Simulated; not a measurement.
# How long does HSE06 take for HfTa7O19?

The system is a supercell of composition HfTa7O19. A run at the HSE06 level (27 atoms, 1×1×1 shifted k mesh) needed 1.9 min, on 8 threads of an Arm Neoverse V2, building on an earlier run.

Cell: 27 atoms, edges of 12.505, 6.727 and 13.272 Å, angles of 68.6°, 30.1° and 81.3°, 18.07 Å³ per atom. Single points with forces, computed with an electronic-structure code. Settings: a 1×1×1 shifted k mesh; spin-polarised; total moment held. Each run used 8 threads of an Arm Neoverse V2.
- PBEsol (plane waves to 550 eV with PAW (an earlier set)): 11 s; gap 0.92 eV, largest force 0.022 eV/Å, net moment 1.00 μB
- r²SCAN (plane waves to 500 eV with PAW (an earlier set)): 21 s; gap 1.33 eV, largest force 0.306 eV/Å, net moment 1.00 μB
- HSE06 (plane waves to 420 eV with PAW (an earlier set); started from an earlier run; also populations, field gradients and analysis of states): 1.9 min; gap 1.80 eV, largest force 0.550 eV/Å, net moment 1.00 μB

No ratio to PBEsol is drawn for r²SCAN or HSE06, since the runs differ in settings.

The HSE06 run was launched with `dft run input.yaml --threads 8 --pin off --max-ram 18841MiB --backend cpu --events-out ev --progress --plain --runs-dir out`.

Times are wall-clock times, each measured once on a shared host, where other jobs can slow it. The program was a development build of December 2026, and later builds may differ in speed. With spin, its times can include a search for a lower state. Gaps lie between the cell's highest filled and lowest empty level on the k mesh. The 1×1×1 mesh is coarse, and a denser one would cost more. The results hold for the settings shown, and need not be converged.
